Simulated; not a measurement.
What PBE and CCSD(T) cost for NiF2

NiF2 has 3 atoms, and is taken here as neutral and with spin multiplicity 1. A run at the CCSD(T)/def2-TZVPP level (126 basis functions) finished in 16 s, on 2 threads of an Intel Xeon Platinum 8488C (Sapphire Rapids), building on an earlier run. Every run below took under five minutes.

Neighbour distances: Ni–F 1.73 Å. Single points, computed with an electronic-structure code. Settings: no search from other starts; started from an earlier run. Hardware for each run: 2 threads of an Intel Xeon Platinum 8488C (Sapphire Rapids).

Method     Basis                       Energy (hartree)  Correlation energy (hartree)  HOMO–LUMO gap (eV)  Wall time  Notes
PBE-D4     def2-TZVP (107 functions)   −1707.67907       –                             –                   3.0 s
revPBE-D4  def2-TZVP (107 functions)   −1707.94002       –                             –                   3.6 s
B97M-V     def2-TZVP (107 functions)   −1707.70157       –                             0.65                10 s
r²SCAN-D4  def2-TZVP (107 functions)   −1708.00120       –                             0.25                6.5 s
HF         def2-TZVP (107 functions)   −1705.81442       –                             15.00               2.2 s
B3LYP-D4   def2-TZVP (107 functions)   −1708.14591       –                             2.81                3.4 s
HSE06-D4   def2-TZVP (107 functions)   −1707.65365       –                             2.84                4.0 s
ωB97M-V    def2-TZVP (107 functions)   −1707.96943       –                             8.80                12 s
PBE-QIDH   def2-TZVP (107 functions)   −1707.45085       –                             –                   3.5 s      7 frozen orbitals
MP2        def2-TZVP (107 functions)   −1706.87846       −1.06404                      –                   6.0 s      7 frozen orbitals
CCSD(T)    def2-TZVPP (126 functions)  −1707.02636       −1.20565                      –                   16 s       7 frozen orbitals

No ratio to PBE-D4/def2-TZVP is drawn for the higher levels, because of different settings or a start from an earlier run.

Neighbour distances at the start: Ni–F 1.72 to 1.74 Å. Geometry optimisations, computed with an electronic-structure code. Settings: x2c-TZVPPall (126 functions); unrestricted.

Method  Energy (hartree)  Wall time  Hardware                    Notes
LDA     −1716.59672       33 s       4 threads, Arm Neoverse V1
r²SCAN  −1720.50662       3.5 min    4 threads, Arm Neoverse V2
PBE0    −1720.16822       2.5 min    4 threads, Arm Neoverse V1
B2PLYP  −1720.29641       4.0 min    4 threads, Arm Neoverse V1  7 frozen orbitals

No ratio to LDA is drawn for r²SCAN, PBE0 or B2PLYP, because of different hardware or possibly different numbers of steps. ⟨S²⟩ of the unrestricted determinant reaches 1.00, against 0.00 for a pure spin state.

Another geometry was used too. Neighbour distances: Ni–F 1.69 to 1.73 Å. The geometry need not be a minimum. Single point, run with an electronic-structure code. Settings: 6-31G (45 functions); scalar-relativistic. RPA@HF (11 frozen orbitals) took 0.80 s on 4 threads of an Arm Neoverse V1. Result: energy −1715.98824 hartree, correlation energy −0.40381 hartree.

The CCSD(T)/def2-TZVPP run was launched with:
    dft run in.yaml --threads 2 --pin off --events-out ev --progress --plain --max-ram 4352MiB

Each time is the wall time of a single run on a shared host, where other jobs can slow it. The times of the program are those of a development build of December 2026. Unless noted, its times include a search for a lower state from other starts. The results hold for the settings shown, and need not be converged.
